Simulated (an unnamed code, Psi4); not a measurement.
# How long does CCSD(T) take for GeNH2Cl?

GeNH2Cl (SMILES [NH2][Ge][Cl]) has 5 atoms, and is taken here as neutral and with spin multiplicity 1. A run at the CCSD(T)/def2-TZVPP level (149 basis functions) took 10 s in the unnamed code, on 4 threads of an AMD EPYC 7R43 (Zen 3).

Neighbour distances: Ge–Cl 2.21 Å, Ge–N 1.81 Å, N–H 1.01 Å. Single points, run with the unnamed code. Each run used 4 threads of an AMD EPYC 7R43 (Zen 3).

| Method | Basis | Energy (hartree) | Correlation energy (hartree) | HOMO–LUMO gap (eV) | Dipole (D) | Wall time | Notes |
| --- | --- | --- | --- | --- | --- | --- | --- |
| BLYP-D4 | def2-TZVPP (149 functions) | −2593.31849 | – | 3.84 | – | 0.70 s |  |
| revPBE-D4 | def2-TZVPP (149 functions) | −2593.01658 | – | 3.88 | – | 0.65 s |  |
| B97M-V | def2-TZVPP (149 functions) | −2592.74356 | – | 4.28 | – | 2.3 s |  |
| r²SCAN-D4 | def2-TZVPP (149 functions) | −2593.19427 | – | 4.19 | 2.89 | 1.6 s | also forces |
| BHLYP-D4 | def2-TZVPP (149 functions) | −2593.21727 | – | 7.56 | – | 1.1 s |  |
| HSE06-D4 | def2-TZVPP (149 functions) | −2592.77999 | – | 4.95 | – | 1.1 s |  |
| PBE0-D4 | def2-TZVPP (149 functions) | −2592.78993 | – | 5.72 | – | 1.0 s |  |
| B2PLYP | def2-TZVPP (149 functions) | −2592.72567 | – | – | – | 1.8 s | 15 frozen orbitals |
| MP2 | def2-QZVPP (276 functions) | −2591.57699 | −0.93431 | – | – | 5.0 s | 15 frozen orbitals |
| RPA@PBE | def2-TZVPP (149 functions) | −2591.53565 | −1.00040 | – | – | 1.6 s | 15 frozen orbitals |
| CCSD(T) | def2-TZVPP (149 functions) | −2591.26823 | −0.68317 | – | – | 10 s | 15 frozen orbitals |

With matching settings and hardware, B2PLYP/def2-TZVPP took about 0.76 times as long as B97M-V/def2-TZVPP, RPA@PBE/def2-TZVPP about 0.70 times and CCSD(T)/def2-TZVPP about 4.4 times. A ratio under one can come from fewer iterations or a quieter host. No ratio to B97M-V/def2-TZVPP is drawn for MP2/def2-QZVPP, since the runs differ in settings.

Neighbour distances: Ge–Cl 2.21 Å, Ge–N 1.81 Å, N–H 1.01 Å. Single points, run with Psi4 1.11. Settings: density fitting. Each run used 2 threads of an AMD EPYC 7R43 (Zen 3).

| Method | Basis | Energy (hartree) | Correlation energy (hartree) | HOMO–LUMO gap (eV) | Dipole (D) | Notes |
| --- | --- | --- | --- | --- | --- | --- |
| PBE-D4 | def2-TZVPP (149 functions) | −2592.70310 | – | 3.86 | 2.82 |  |
| r²SCAN-D4 | def2-TZVPP (149 functions) | −2593.19408 | – | 4.19 | 2.89 |  |
| B3LYP-D4 | def2-TZVPP (149 functions) | −2593.33603 | – | 5.33 | 2.86 |  |
| MP2 | def2-QZVPP (276 functions) | −2591.57667 | −0.93410 | – | – | 15 frozen orbitals; density fitting for correlation |
| CCSD(T) | def2-TZVPP (149 functions) | −2591.26888 | −0.68390 | – | – | 15 frozen orbitals; density fitting for correlation |

No ratio to PBE-D4/def2-TZVPP is drawn for the higher levels, since the runs differ in settings.

Neighbour distances at the start: Ge–Cl 2.24 Å, Ge–N 1.83 Å, N–H 1.02 to 1.03 Å. Geometry optimisations, computed with the unnamed code. Settings: def2-TZVP (128 functions).

| Method | Energy (hartree) | Correlation energy (hartree) | Dipole (D) | Wall time | Hardware |
| --- | --- | --- | --- | --- | --- |
| PBE0-D4 | −2592.78823 | – | 2.89 | 34 s | 1 thread, Arm Neoverse V2 |
| MP2 | −2591.20770 | −0.62454 | – | 63 s | 1 thread, Intel Xeon Platinum 8259CL (Cascade Lake) |

No cost ratio is given, since the runs differ in hardware.

The CCSD(T)/def2-TZVPP (unnamed code) run was launched with `dft run in.yaml --threads 4 --pin off --events-out ev --progress --plain --max-ram 10444MiB`.

Times are wall-clock times, each measured once on a host shared with other jobs, which makes it rough. The times of the unnamed code are those of a development build of December 2026. Unless noted, its times include a search for a lower state from other starts. The results hold for the settings shown, and need not be converged.
